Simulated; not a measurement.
# C4H7NOSi at 3 levels of theory: results, times and hardware

C4H7NOSi (SMILES C[SiH](C#N)CC=O) has 14 atoms, and is taken here as neutral and with spin multiplicity 1. A run at the CCSD(T)/def2-SVP level (137 basis functions) finished in 14 s, on 2 threads of an Intel Xeon 6975P-C (Granite Rapids). Every run below took under a minute.

Neighbour distances include: Si–C 1.86 to 1.89 Å, C–O 1.20 Å, C–N 1.16 Å, C–C 1.50 Å. Single points, computed with an electronic-structure code. Hardware for each run: 2 threads of an Intel Xeon 6975P-C (Granite Rapids).
- MP2 (def2-TZVPP, 326 functions; 11 frozen orbitals): 9.6 s; energy −575.12065 hartree, correlation energy −1.18701 hartree
- CCSD(T) (def2-SVP, 137 functions; 11 frozen orbitals): 14 s; energy −574.55217 hartree, correlation energy −1.05503 hartree

No ratio is drawn from the two times, since the runs differ in settings.

Another geometry was used too. Neighbour distances include: Si–C 1.87 to 1.93 Å, C–O 1.20 Å, C–N 1.15 Å, C–C 1.48 Å. Single point, run with an electronic-structure code. Settings: def2-SVP (137 functions); no search from other starts. r²SCAN-D4 took 1.5 s on 2 threads of an Intel Xeon 6975P-C (Granite Rapids). Result: energy −575.60872 hartree, HOMO–LUMO gap 4.34 eV.

The CCSD(T)/def2-SVP run was launched with `dft run input.yaml --threads 2 --pin off --max-ram 5220MiB --events-out events.jsonl --progress --plain --runs-dir runs`.

Times are wall-clock times, each measured once on a host shared with other jobs, which makes it rough. The times of the program are those of a development build of December 2026. Unless noted, its times include a search for a lower state from other starts. The results hold for the settings shown, and need not be converged.
